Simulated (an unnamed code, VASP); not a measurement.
# Timings for CoCu3H6O6Cl2: PBE and r²SCAN

The system is a crystal of composition CoCu3H6O6Cl2. A run at the r²SCAN level (18 atoms, 6×6×6 k mesh) needed 49 min in VASP, with 1 MPI rank on an Intel Xeon (Emerald Rapids).

Starting cell: 18 atoms, space group R-3m, edges of 6.137 Å, angles of 67.7°, 10.58 Å³ per atom. Relaxation of cell and atoms, run with the unnamed code. Further output: populations. Settings: plane waves to 420 eV with PAW; a 6×6×6 k mesh; spin-polarised; PBE. Result: relaxed volume 10.89 Å³/atom, no gap, net moment 5.99 μB.

Another cell: 18 atoms, space group R-3m, edges of 6.092 Å, angles of 68.7°, 10.50 Å³ per atom. Single point with forces and stress, computed with VASP 6.6.1. Settings: plane waves to 660 eV with PAW (Cl, Co, Cu, H, O); a 6×6×6 k mesh; no spin polarisation. r²SCAN took 49 min with 1 MPI rank on an Intel Xeon (Emerald Rapids). Result: gap 0.01 eV, pressure −2.5 GPa, largest force 1.419 eV/Å.

The forces show that the atoms are well away from equilibrium. The time of r²SCAN includes a first step with PBE, which took 12 min.

Each step of the r²SCAN run was launched with `mpirun -np 1 vasp_std > vasp.out`.

Times are wall-clock times, each measured once on a host shared with other jobs, which makes it rough. Gaps are read on the k mesh, which can miss the band edges. The results hold for the settings shown, and need not be converged.
